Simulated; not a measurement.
K4ZrO4 at 2 levels of theory: results, times and hardware

The system is a periodic cell of composition K4ZrO4. A run at the r²SCAN level (18 atoms, 4×4×3 k mesh) needed 83 s, on 1 thread of an Intel Xeon 6975P-C (Granite Rapids).

Cell: 18 atoms, space group P-1, edges of 6.554, 6.561 and 9.776 Å, angles of 72.1°, 80.2° and 67.1°, 20.44 Å³ per atom. Single points with forces and stress, computed with an electronic-structure code. Settings: no spin polarisation.

Method  Basis        k mesh  Gap (eV)  Pressure (GPa)  Largest force (eV/Å)  Wall time  Hardware                                       Notes
PBE     PAW, 420 eV  4×4×2   3.06      1.5             0.102                 10 s       4 threads, Arm Neoverse V2
r²SCAN  PAW, 500 eV  4×4×3   3.50      −0.1            0.047                 83 s       1 thread, Intel Xeon 6975P-C (Granite Rapids)  also populations, fields on a grid and field gradients

No cost ratio is given, since the runs differ in hardware and settings.

The r²SCAN run was launched with:
    dft run input.yaml --threads 1 --pin off --max-ram 2560MiB --backend cpu --events-out ev --progress --plain --runs-dir out

Times are wall-clock times, each measured once on a host shared with other jobs, which makes it rough. The times of the program are those of a development build of December 2026. Gaps are read on the k mesh, which can miss the band edges. The results hold for the settings shown, and need not be converged.
